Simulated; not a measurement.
What PBE and HSE06 cost for Si72N95Se

The system is a supercell of composition Si72N95Se. A run at the HSE06 level (168 atoms, 1×1×1 shifted k mesh) needed 2.4 min, on one NVIDIA GB200 GPU and 8 threads of an Arm Neoverse V2. Every run below took under ten minutes.

Cell: 168 atoms, edges of 15.249, 15.249 and 8.731 Å, angles of 90°, 90° and 120°, 10.47 Å³ per atom. Single points with forces, populations and analysis of states, computed with an electronic-structure code. Settings: a 1×1×1 shifted k mesh; spin-polarised; symmetry off.

Method  Basis        Gap (eV)  Largest force (eV/Å)  Net moment (μB)  Wall time  Hardware
LDA     PAW, 420 eV  1.01      0.176                 1.00             21 s       1 × NVIDIA H100 + 4 threads, AMD EPYC 7R13 (Zen 3)
PBE     PAW, 420 eV  1.52      0.059                 1.00             19 s       1 × NVIDIA H100 + 4 threads, AMD EPYC 7R13 (Zen 3)
r²SCAN  PAW, 500 eV  2.25      0.463                 1.00             40 s       1 × NVIDIA H100 + 4 threads, AMD EPYC 7R13 (Zen 3)
HSE06   PAW, 420 eV  2.78      0.353                 1.00             2.4 min    1 × NVIDIA GB200 + 8 threads, Arm Neoverse V2
PBE0    PAW, 420 eV  3.54      0.371                 1.00             5.8 min    1 × NVIDIA H100 + 4 threads, AMD EPYC 7R13 (Zen 3)

No ratio to PBE is drawn for r²SCAN, HSE06 or PBE0, because of different hardware or settings or searches for a lower state. The gap is 1.26 eV wider with HSE06 than with PBE.

The HSE06 run was launched with:
    dft run in.yaml --threads 8 --pin off --max-ram 118750MiB --runs-dir r --events-out ev --progress --plain --backend cuda --devices 0, --max-vram 170GiB

Each time is the wall time of a single run on a shared host, where other jobs can slow it. Other jobs may have used the GPU too. The program was a development build of December 2026, and later builds may differ in speed. With spin, its times can include a search for a lower state. Gaps lie between the cell's highest filled and lowest empty level on the k mesh. The 1×1×1 mesh is coarse, and a denser one would cost more. The results hold for the settings shown, and need not be converged.
